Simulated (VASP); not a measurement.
# HfB (Fm-3m) in VASP: further runs, part 2 of 2

VASP 6.6.1. The steps go on from the part before.

## (3) Elastic constants, PBEsol

File INCAR:

```
SYSTEM = HfB
PREC = Accurate ; ENCUT = 600
EDIFF = 1E-8 ; ISMEAR = -1
SIGMA = 0.05 ; LREAL = .FALSE.
LASPH = .TRUE. ; NELM = 100
ALGO = Normal ; ISIF = 3
LWAVE = .FALSE. ; LCHARG = .FALSE.
GGA = PS ; IBRION = 6
NFREE = 2 ; POTIM = 0.015
NSW = 1
```

File KPOINTS:

```
Automatic mesh
0
G
  7 7 7
  0 0 0
```

File POSCAR:

```
HfB
1.0
    0.0000000000      2.3100000000      2.3100000000
    2.3100000000      0.0000000000      2.3100000000
    2.3100000000      2.3100000000      0.0000000000
Hf B
1 1
Direct
    0.5000000000      0.5000000000      0.5000000000
    0.0000000000      0.0000000000      0.0000000000
```

Potentials or basis: VASP PAW PBE potentials, release 64 (Hf_pv, B).

Command:

```sh
> cat potpaw_PBE.64/Hf_pv/POTCAR potpaw_PBE.64/B/POTCAR > POTCAR
> mpirun -np 1 vasp_std > vasp.out
```

OUTCAR:

```text
SYSTEM = HfB
   PREC = Accurate
   ENCUT = 600
   EDIFF = 1E-8
   ISMEAR = -1
   LREAL = .FALSE.
   LASPH = .TRUE.
   NELM = 100
   ISIF = 3
   GGA = PS
   IBRION = 6
   NFREE = 2
   POTIM = 0.015
   NSW = 1

 ion  position               nearest neighbor table
   1  0.500  0.500  0.500-   2 2.31   2 2.31   2 2.31   2 2.31   2 2.31   2 2.31
   2  0.000  0.000  0.000-   1 2.31   1 2.31   1 2.31   1 2.31   1 2.31   1 2.31

  LATTYP: Found a face centered cubic cell.
 ALAT       =     4.6200000000

  Lattice vectors:

 A1 = (   0.0000000000,   2.3100000000,   2.3100000000)
 A2 = (   2.3100000000,   0.0000000000,   2.3100000000)
 A3 = (   2.3100000000,   2.3100000000,   0.0000000000)

Analysis of symmetry for initial positions (statically):
=====================================================================
 Subroutine PRICEL returns:
 Original cell was already a primitive cell.

 Routine SETGRP: Setting up the symmetry group for a
 face centered cubic supercell.

 Subroutine GETGRP returns: Found 48 space group operations
 (whereof 48 operations were pure point group operations)
 out of a pool of 48 trial point group operations.

The static configuration has the point symmetry O_h .

Analysis of symmetry for dynamics (positions and initial velocities):
=====================================================================
 Subroutine PRICEL returns:
 Original cell was already a primitive cell.

 Routine SETGRP: Setting up the symmetry group for a
 face centered cubic supercell.

 Subroutine GETGRP returns: Found 48 space group operations
 (whereof 48 operations were pure point group operations)
 out of a pool of 48 trial point group operations.

The dynamic configuration has the point symmetry O_h .

 Subroutine INISYM returns: Found 48 space group operations
 (whereof 48 operations are pure point group operations),
 and found     1 'primitive' translations

----------------------------------------------------------------------------------------

                                     Primitive cell

  volume of cell :      24.6528

  direct lattice vectors                    reciprocal lattice vectors
     0.000000000  2.310000000  2.310000000    -0.216450216  0.216450216  0.216450216
     2.310000000  0.000000000  2.310000000     0.216450216 -0.216450216  0.216450216
     2.310000000  2.310000000  0.000000000     0.216450216  0.216450216 -0.216450216

  length of vectors
     3.266833329  3.266833329  3.266833329     0.374902772  0.374902772  0.374902772

  position of ions in fractional coordinates (direct lattice)
     0.500000000  0.500000000  0.500000000
     0.000000000  0.000000000  0.000000000

  ion indices of the primitive-cell ions
[... 231 lines left out ...]

------------------------ aborting loop because EDIFF is reached ----------------------------------------
[... 67 lines left out ...]
--------------------------------------- Ionic step       17  -------------------------------------------

 number of electron      13.0000000 magnetization

 Free energy of the ion-electron system (eV)
  ---------------------------------------------------
  ext. energy  EPLUGINS =         0.00000000
  ---------------------------------------------------
  free energy    TOTEN  =       -18.19360621 eV

  energy without entropy =      -18.17978263  energy(sigma->0) =      -18.18669442

 E-fermi :   4.9609     XC(G=0): -12.4036

 val. band max:        4.9391739454   @ k =   0.4286   0.2857   0.1429
 cond. band min:       4.9762812814   @ k =  -0.1429   0.1429   0.0000
 fundamental gap:      0.0371073359
 Fermi energy:         4.9608693639

 k-point     1 :       0.0000    0.0000    0.0000
  band No.  band energies     occupation
      1     -23.2464      2.00000
      2     -23.2461      2.00000
      3     -23.2461      2.00000
      4      -4.5717      2.00000
      5       7.1472      0.00000
      6       7.1472      0.00000
      7       7.1522      0.00000
      8       8.9224      0.00000
      9       8.9864      0.00000
     10       8.9864      0.00000
[... 287 lines left out ...]
 k-point    24 :       0.0000   -0.4286    0.1429
  band No.  band energies     occupation
      1     -23.9328      2.00000
      2     -23.4308      2.00000
      3     -23.3464      2.00000
      4       0.3059      2.00000
      5       0.7217      2.00000
      6       3.7755      2.00000
      7       3.8964      2.00000
      8      10.8894      0.00000
      9      11.1727      0.00000
     10      11.9874      0.00000

 [... further k-points ...]
[... 5 lines left out ...]
  --------------------------------------------------------------------------------------
  -------------------------------------------------------------------------------------
  Total        3.7512913      3.7428188      3.7428188     -0.0000000      0.0000000     -0.0000000
  in kB      243.7953637    243.2447329    243.2447329     -0.0000000      0.0000000     -0.0000000
  external PRESSURE =     243.4282765 kB  Pullay stress =       0.0000000 kB
[... 17 lines left out ...]
  FREE ENERGIE OF THE ION-ELECTRON SYSTEM (eV)
  ---------------------------------------------------
  free  energy   TOTEN  =       -18.1936062093 eV

  energy  without entropy=      -18.1797826269  energy(sigma->0) =      -18.18669442

 INTERNAL STRAIN TENSORS FROM STRAINED CELLS
 ============================================

 INTERNAL STRAIN TENSOR FOR ION    1 for displacements in x,y,z  (eV/Angst):
          X           Y           Z          XY          YZ          ZX
  --------------------------------------------------------------------------------
  x     0.00000     0.00000    -0.00000     0.00000     0.00000    -0.00000
  y     0.00000     0.00000     0.00000     0.00000     0.00000     0.00000
  z    -0.00000    -0.00000     0.00000    -0.00000     0.00000     0.00000

 INTERNAL STRAIN TENSORS FROM DISPLACED ATOMS
 ============================================

 INTERNAL STRAIN TENSOR FOR ION    1 for displacements in x,y,z  (eV/Angst):
          X           Y           Z          XY          YZ          ZX
  --------------------------------------------------------------------------------
  x     0.00000     0.00000     0.00000     0.00000     0.00000     0.00000
  y     0.00000     0.00000     0.00000     0.00000     0.00000     0.00000
  z     0.00000     0.00000     0.00000     0.00000     0.00000     0.00000

 INTERNAL STRAIN TENSOR FOR ION    2 for displacements in x,y,z  (eV/Angst):
          X           Y           Z          XY          YZ          ZX
  --------------------------------------------------------------------------------
  x     0.00000     0.00000     0.00000     0.00000     0.00000     0.00000
  y     0.00000     0.00000     0.00000     0.00000     0.00000     0.00000
  z     0.00000     0.00000     0.00000     0.00000     0.00000     0.00000

 Eigenvectors and eigenvalues of the dynamical matrix
 ----------------------------------------------------

   1 f  =   15.959415 THz   100.275959 2PiTHz  532.348767 cm-1    66.002805 meV
             X         Y         Z           dx          dy          dz
      2.310000  2.310000  2.310000    -0.238973   -0.000000    0.000000
      0.000000  0.000000  0.000000     0.971026   -0.000000   -0.000000
[... 21 lines left out ...]
   6 f/i=    0.000072 THz     0.000453 2PiTHz    0.002406 cm-1     0.000298 meV
             X         Y         Z           dx          dy          dz
      2.310000  2.310000  2.310000     0.147413    0.276633   -0.919040
      0.000000  0.000000  0.000000     0.036279    0.068080   -0.226179

--------------------------------------------------------------------------------------------------------

 ELASTIC MODULI CONTR FROM IONIC RELAXATION (kBar)
 Direction    XX          YY          ZZ          XY          YZ          ZX
 --------------------------------------------------------------------------------
 XX           0.0000      0.0000      0.0000      0.0000      0.0000      0.0000
 YY           0.0000      0.0000      0.0000      0.0000      0.0000      0.0000
 ZZ           0.0000      0.0000      0.0000      0.0000      0.0000      0.0000
 XY           0.0000      0.0000      0.0000      0.0000      0.0000      0.0000
 YZ           0.0000      0.0000      0.0000      0.0000      0.0000      0.0000
 ZX           0.0000      0.0000      0.0000      0.0000      0.0000      0.0000
 --------------------------------------------------------------------------------

 TOTAL ELASTIC MODULI (kBar)
 Direction    XX          YY          ZZ          XY          YZ          ZX
 --------------------------------------------------------------------------------
 XX        5816.6678    783.7944    783.7944      0.0000      0.0000     -0.0000
 YY         783.7944   5816.6678    783.7944     -0.0000     -0.0000     -0.0000
 ZZ         783.7944    783.7944   5816.6678     -0.0000      0.0000     -0.0000
 XY           0.0000     -0.0000     -0.0000    255.5717      0.0000     -0.0000
 YZ           0.0000     -0.0000      0.0000      0.0000    255.5717      0.0000
 ZX          -0.0000     -0.0000     -0.0000     -0.0000      0.0000    255.5717
 --------------------------------------------------------------------------------
```

Run time: 3.2 min. Hardware: 1 thread of AMD EPYC 9R45 (Zen 5), shared host; peak memory 0.19 GiB.

Results:

* Elastic constants C11, C12, C44: 606, 103, 26 GPa
* Voigt bulk modulus: 270 GPa
* Highest phonon frequency at Γ, LO-TO splitting left out: 532 cm⁻¹

Phonon frequencies in cm⁻¹ (negative: imaginary):
```tsv
q point	frequencies
(0.000, 0.000, 0.000)	0 0 0 532 532 532
```

Elastic tensor in Voigt notation (GPa, in the Cartesian axes of the cell as first typed):
```
606 103 103   0   0   0
103 606 103   0   0   0
103 103 606   0   0   0
  0   0   0  26   0   0
  0   0   0   0  26   0
  0   0   0   0   0  26
```

Clamped-ion elastic tensor (GPa):
```
606 103 103   0   0   0
103 606 103   0   0   0
103 103 606   0   0   0
  0   0   0  26   0   0
  0   0   0   0  26   0
  0   0   0   0   0  26
```

Note on the elastic constants: the cell is under a pressure of 24.3 GPa, the mean of the first three numbers on the first "in kB" line of OUTCAR. That line isn't among those quoted here. By the convention of its IBRION = 6 tables, VASP leaves the pressure out of the nine constants of the upper-left block (C11, C12, …, C33). The slopes of stress against strain, which give the moduli and decide stability, include it. So 24.3 GPa was added to those nine, and the others, such as C44, are unchanged. That makes C11 606 GPa in place of 582, and the Voigt bulk modulus 270 GPa in place of 246. The table in the OUTCAR excerpt is as VASP printed it.

Caveat: the cell is under stress, which shifts elastic constants; the PAW data sets were made with another functional, which shifts forces and pressure a little. Spin-orbit coupling is left out, which matters for the levels of Hf.

## (4) Md scan, PBE

File INCAR:

```
SYSTEM = HfB
GGA = PE
PREC = Accurate
ENCUT = 420
EDIFF = 1E-7
ALGO = Normal
LREAL = .FALSE.
LASPH = .TRUE.
ISMEAR = 1
SIGMA = 0.15
ISYM = 0
LWAVE = .FALSE.
LCHARG = .FALSE.
IBRION = 0
SMASS = -2
POTIM = 1
NSW = 9
NELMIN = 4
KPAR = 2
```

File KPOINTS:

```
Automatic mesh
0
Gamma
  7 7 7
  0 0 0
```

File POSCAR:

```
HfB
1.0
    0.0000000000      2.3100000000      2.3100000000
    2.3100000000      0.0000000000      2.3100000000
    2.3100000000      2.3100000000      0.0000000000
Hf B
1 1
Direct
    0.5009888333      0.4990111667      0.4990111667
   -0.0163271840      0.0163271840      0.0163271840

    0.0011421025   0.0000000000   0.0000000000
   -0.0188578975   0.0000000000   0.0000000000
```

Potentials or basis: VASP PAW PBE potentials, release 64 (Hf_pv, B).

Command:

```sh
> cat potpaw_PBE.64/Hf_pv/POTCAR potpaw_PBE.64/B/POTCAR > POTCAR
> mpirun -np 2 vasp_std > vasp.out
```

OUTCAR:

```text
SYSTEM = HfB
   GGA = PE
   PREC = Accurate
   ENCUT = 420
   EDIFF = 1E-7
   LREAL = .FALSE.
   LASPH = .TRUE.
   ISMEAR = 1
   ISYM = 0
   IBRION = 0
   POTIM = 1
   NSW = 9
   NELMIN = 4

 Found    172 irreducible k-points:

 Following reciprocal coordinates:
            Coordinates               Weight
  0.000000  0.000000  0.000000      1.000000
  0.142857  0.000000  0.000000      2.000000
  0.000000  0.142857  0.000000      2.000000
  0.000000  0.000000  0.142857      2.000000
  0.142857  0.142857  0.142857      2.000000
  0.285714  0.000000  0.000000      2.000000
   k-points           NKPTS =    172   k-points in BZ     NKDIM =    172   number of bands    NBANDS=     10
   number of dos      NEDOS =    301   number of ions     NIONS =      2
   total plane-waves  NPLWV =  13824
   dimension x,y,z NGX =    24 NGY =   24 NGZ =   24
   dimension x,y,z NGXF=    48 NGYF=   48 NGZF=   48
   ions per type =               1   1
[... 395 lines left out ...]
      3     -23.1625      2.00000
      4      -4.4481      2.00000
      5       7.1992     -0.00000
      6       7.1992     -0.00000
      7       7.3357     -0.00000
      8       8.5429      0.00000
      9       9.2209      0.00000
     10       9.2209      0.00000
[... 53 lines left out ...]
 k-point     6 :       0.2857    0.0000    0.0000
  band No.  band energies     occupation
      1     -23.6248      2.00000
      2     -23.2158      2.00000
      3     -23.2105      2.00000
      4      -2.3683      2.00000
      5       3.5692      2.00000
      6       4.7355      2.00269
      7       4.7624      2.00568
      8       9.5640      0.00000
      9       9.5836      0.00000
     10      10.4749      0.00000

 [... further k-points ...]

------------------------ aborting loop because EDIFF is reached ----------------------------------------

 VOLUME and BASIS-vectors are now :
 -----------------------------------------------------------------------------
  energy-cutoff  :      420.00
  volume of cell :       24.65
      direct lattice vectors                 reciprocal lattice vectors
     0.000000000  2.310000000  2.310000000    -0.216450216  0.216450216  0.216450216
     2.310000000  0.000000000  2.310000000     0.216450216 -0.216450216  0.216450216
     2.310000000  2.310000000  0.000000000     0.216450216  0.216450216 -0.216450216
[... 14 lines left out ...]
  ENERGY OF THE ELECTRON-ION-THERMOSTAT SYSTEM (eV)
  ---------------------------------------------------
% ion-electron   TOTEN  =       -17.094651  see above
  kinetic energy EKIN   =         0.211298
  kin. lattice  EKIN_LAT=         0.000000  (temperature 1634.67 K)
  nose potential ES     =         0.000000
  nose kinetic   EPS    =         0.000000
  ---------------------------------------------------
  total energy   ETOTAL =       -16.883352 eV
```

OSZICAR:

```text
N       E                     dE             d eps       ncg     rms          rms(c)
DAV:   1     0.108373121077E+02    0.10837E+02   -0.67114E+03  3448   0.103E+03
DAV:   2    -0.180185439579E+02   -0.28856E+02   -0.27607E+02  4196   0.174E+02
[... 27 lines left out ...]
[... last step whole ...]
       N       E                     dE             d eps       ncg     rms          rms(c)
DAV:   1    -0.170946529124E+02    0.14804E-01   -0.20885E-02  4742   0.764E-01    0.730E-03
DAV:   2    -0.170946506239E+02    0.22885E-05   -0.13168E-05  3684   0.361E-02    0.390E-03
DAV:   3    -0.170946505979E+02    0.26008E-07   -0.19138E-07  3552   0.339E-03    0.197E-03
DAV:   4    -0.170946506095E+02   -0.11617E-07   -0.25928E-08  2022   0.105E-03
      9 T=  1635. E= -.16883352E+02 F= -.17094651E+02 E0= -.17094094E+02  EK= 0.21130E+00 SP= 0.00E+00 SK= 0.00E+00
```

Run time: 23 s. Hardware: 2 MPI ranks of Intel Xeon 6975P-C (Granite Rapids), shared host; peak memory 0.19 GiB.

The run converged, but some of its settings lie outside the range that counts as converged, so its numbers aren't taken as properties of the crystal.
